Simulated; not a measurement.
How long does r²SCAN take for ZnAlSiH2?

ZnAlSiH2 has 5 atoms, and is taken here as neutral and with spin multiplicity 2. A run at the r²SCAN-D4/def2-SVP level (77 basis functions) needed 8.4 s, on 1 thread of an AMD EPYC 7R43 (Zen 3). Every run below took under a minute.

Neighbour distances: Zn–Si 2.42 Å, Zn–Al 2.80 Å, Al–Si 2.40 Å, Al–H 1.59 to 1.61 Å. Single points, computed with an electronic-structure code. Settings: unrestricted. Each run used 1 thread of an AMD EPYC 7R43 (Zen 3).

Method     Basis                    Energy (hartree)  Wall time  Notes
r²SCAN-D4  def2-SVP (77 functions)  −2311.92786       8.4 s      no search from other starts
HF         STO-3G (38 functions)    −2283.13634       23 s

No cost ratio is given, since the runs differ in settings. ⟨S²⟩ of the unrestricted determinant reaches 1.82, against 0.75 for a pure spin state.

The r²SCAN-D4/def2-SVP run was launched with:
    dft run input.yaml --threads 1 --pin off --max-ram 2610MiB --events-out events.jsonl --progress --plain --runs-dir runs

Times are wall-clock times, each measured once on a host shared with other jobs, which makes it rough. The program was a development build of December 2026, and later builds may differ in speed. Unless noted, its times include a search for a lower state from other starts. Results belong to these settings; their convergence is not shown here.
